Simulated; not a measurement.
# The cost of calculations on C7H4ClF

C7H4ClF (SMILES C#CC=C(Cl)C#CCF) has 13 atoms, and is taken here as neutral and with spin multiplicity 1. A run at the CCSD(T)/def2-SVP level (150 basis functions) took 2.0 min, on 2 threads of an AMD EPYC 7R43 (Zen 3). Every run below took under five minutes.

Neighbour distances: C–Cl 1.75 Å, C–F 1.39 Å, C–C 1.23 to 1.46 Å, C–H 1.08 to 1.11 Å. Single points, computed with an electronic-structure code. Each run used 2 threads of an AMD EPYC 7R43 (Zen 3).
- MP2 (def2-TZVPP, 346 functions; 13 frozen orbitals): 34 s; energy −827.84267 hartree, correlation energy −1.51709 hartree
- CCSD(T) (def2-SVP, 150 functions; 13 frozen orbitals): 2.0 min; energy −827.05573 hartree, correlation energy −1.31125 hartree

No cost ratio is given, since the runs differ in settings.

Another geometry was used too. Neighbour distances: C–Cl 1.74 Å, C–F 1.38 Å, C–C 1.20 to 1.45 Å, C–H 1.05 to 1.10 Å. Single point, run with an electronic-structure code. Settings: def2-SVP (150 functions); no search from other starts. r²SCAN-D4 took 5.4 s on 2 threads of an AMD EPYC 7R43 (Zen 3). Result: energy −828.37137 hartree, HOMO–LUMO gap 3.43 eV.

The CCSD(T)/def2-SVP run was launched with `dft run input.yaml --threads 2 --pin off --max-ram 5220MiB --events-out events.jsonl --progress --plain --runs-dir runs`.

Times are wall-clock times, each measured once on a host shared with other jobs, which makes it rough. The program was a development build of December 2026, and later builds may differ in speed. Unless noted, its times include a search for a lower state from other starts. The results hold for the settings shown, and need not be converged.
